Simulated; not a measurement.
# Timings for CH9FSi2: PBE, CCSD(T) and more

CH9FSi2 has 13 atoms, and is taken here as neutral and with spin multiplicity 1. A run at the CCSD(T)/def2-TZVPP level (272 basis functions) finished in 20 s, on 8 threads of an Intel Xeon 6975P-C (Granite Rapids).

Neighbour distances: Si–Si 2.34 Å, Si–F 1.61 Å, Si–H 1.49 Å, C–H 1.09 Å. No bond of normal length joins Si2H5F and CH4, which come within 2.73 Å. The geometry need not be a minimum. Single points, run with an electronic-structure code. Each run used 8 threads of an Intel Xeon 6975P-C (Granite Rapids).

| Method | Basis | Energy (hartree) | Correlation energy (hartree) | HOMO–LUMO gap (eV) | Wall time | Notes |
| --- | --- | --- | --- | --- | --- | --- |
| BLYP-D4 | def2-TZVPP (272 functions) | −722.43817 | – | – | 0.70 s |  |
| PBE-D4 | def2-TZVPP (272 functions) | −722.00829 | – | – | 0.65 s |  |
| B97M-V | def2-TZVPP (272 functions) | −722.29242 | – | – | 2.0 s |  |
| r²SCAN-D4 | def2-TZVPP (272 functions) | −722.35054 | – | – | 1.1 s |  |
| HF | STO-3G (37 functions) | −711.89474 | – | – | 0.10 s |  |
| B3LYP-D4 | def2-TZVPP (272 functions) | −722.54544 | – | – | 0.80 s |  |
| PBE0-D4 | def2-TZVPP (272 functions) | −722.08118 | – | 7.76 | 0.90 s |  |
| ωB97M-V | def2-TZVPP (272 functions) | −722.35447 | – | – | 2.0 s |  |
| PBE-QIDH | def2-TZVPP (272 functions) | −721.89077 | – | – | 1.6 s | 12 frozen orbitals |
| MP2 | def2-QZVPP (524 functions) | −721.33445 | −0.75961 | – | 6.5 s | 12 frozen orbitals |
| RPA@PBE | def2-TZVPP (272 functions) | −721.74159 | −1.24982 | – | 1.6 s | 12 frozen orbitals |
| CCSD(T) | def2-TZVPP (272 functions) | −721.33863 | −0.78930 | – | 20 s | 12 frozen orbitals |

At the same numerical settings on the same kind of machine, PBE-QIDH/def2-TZVPP took about 0.82 times as long as B97M-V/def2-TZVPP, RPA@PBE/def2-TZVPP about 0.78 times and CCSD(T)/def2-TZVPP about 10 times. A ratio under one can come from fewer iterations or a quieter host. No ratio to B97M-V/def2-TZVPP is drawn for B3LYP-D4/def2-TZVPP, PBE0-D4/def2-TZVPP or MP2/def2-QZVPP, because of different settings or a very short run.

The CCSD(T)/def2-TZVPP run was launched with `dft run in.yaml --threads 8 --pin off --events-out ev --progress --plain --max-ram 19148MiB`.

Times are wall-clock times, each measured once on a host shared with other jobs, which makes it rough. The program was a development build of December 2026, and later builds may differ in speed. Unless noted, its times include a search for a lower state from other starts. The results hold for the settings shown, and need not be converged.
